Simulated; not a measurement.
# GeSi2H2O at 3 levels of theory: results, times and hardware

GeSi2H2O has 6 atoms, and is taken here as neutral and with spin multiplicity 1. A run at the CCSD(T)/def2-TZVP level (165 basis functions) took 45 s, on 2 threads of an Intel Xeon Platinum 8259CL (Cascade Lake).

Neighbour distances include: Ge–Si 2.39 to 2.50 Å, Si–Si 2.71 Å, Si–O 1.62 to 1.73 Å, Ge–H 1.63 Å. Single points, computed with an electronic-structure code. Hardware for each run: 2 threads of an Intel Xeon Platinum 8259CL (Cascade Lake).

| Method | Basis | Energy (hartree) | HOMO–LUMO gap (eV) | Wall time | Notes |
| --- | --- | --- | --- | --- | --- |
| r²SCAN-D4 | def2-SVP (92 functions) | −2731.78754 | 1.64 | 1.8 s | no search from other starts |
| HF | STO-3G (43 functions) | −2697.86823 | – | 0.49 s |  |

No ratio is drawn from the two times, since the runs differ in settings.

Another geometry was used too. Neighbour distances include: Ge–Si 2.28 to 2.51 Å, Si–Si 2.51 Å, Si–O 1.70 to 1.72 Å, Ge–H 1.56 Å. Single point, computed with an electronic-structure code. Settings: def2-TZVP (165 functions). CCSD(T) (20 frozen orbitals) took 45 s on 2 threads of an Intel Xeon Platinum 8259CL (Cascade Lake). Result: energy −2730.03575 hartree, correlation energy −0.74872 hartree.

The CCSD(T)/def2-TZVP run was launched with `dft run input.yaml --threads 2 --pin off --max-ram 4350MiB --events-out events.jsonl --progress --plain --runs-dir runs`.

Times are wall-clock times, each measured once on a host shared with other jobs, which makes it rough. The times of the program are those of a development build of December 2026. Unless noted, its times include a search for a lower state from other starts. The results hold for the settings shown, and need not be converged.
